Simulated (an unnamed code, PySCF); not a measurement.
# The cost of calculations on C5H12Si

C5H12Si (SMILES C[SiH]1CCCC1) has 18 atoms, and is taken here as neutral and with spin multiplicity 1. A run at the CCSD(T)/def2-SVP level (148 basis functions) finished in 28 s in the unnamed code, on 4 threads of an Arm Neoverse V1.

Neighbour distances: Si–C 1.88 to 1.90 Å, C–C 1.53 to 1.54 Å, Si–H 1.50 Å, C–H 1.10 to 1.11 Å. NMR calculations, run with PySCF 2.14.0 (with in-house routines). Settings: pcSseg-1 (169 functions); density fitting. Hardware for each run: 1 thread of an Intel Xeon Platinum 8488C (Sapphire Rapids).
- KT3: mean C shielding 164.5 ppm, mean H shielding 30.16 ppm, HOMO–LUMO gap 7.09 eV
- PBE0 (continuum solvent, water): mean C shielding 168.6 ppm, mean H shielding 30.12 ppm, HOMO–LUMO gap 9.21 eV

Another geometry was used too. Neighbour distances: Si–C 1.89 to 1.92 Å, C–C 1.54 to 1.55 Å, Si–H 1.51 Å, C–H 1.11 Å. Single points, computed with the unnamed code. Each run used 4 threads of an Arm Neoverse V1.
- MP2 (def2-TZVPP, 365 functions; 10 frozen orbitals): 11 s; energy −486.35460 hartree, correlation energy −0.99649 hartree
- CCSD(T) (def2-SVP, 148 functions; 10 frozen orbitals): 28 s; energy −485.96635 hartree, correlation energy −0.92220 hartree

No ratio is drawn from the two times, since the runs differ in settings.

Another geometry was used too. Neighbour distances: Si–C 1.90 to 1.91 Å, C–C 1.53 Å, Si–H 1.47 Å, C–H 1.09 Å. Single point, computed with the unnamed code. Settings: def2-SVP (148 functions); no search from other starts. r²SCAN-D4 took 2.2 s on 4 threads of an Arm Neoverse V1. Result: energy −486.88207 hartree.

The CCSD(T)/def2-SVP run was launched with `dft run input.yaml --threads 4 --pin off --max-ram 7830MiB --events-out events.jsonl --progress --plain --runs-dir runs`.

Times are wall-clock times, each measured once on a host shared with other jobs, which makes it rough. The times of the unnamed code are those of a development build of December 2026. Unless noted, its times include a search for a lower state from other starts. Results belong to these settings; their convergence is not shown here.
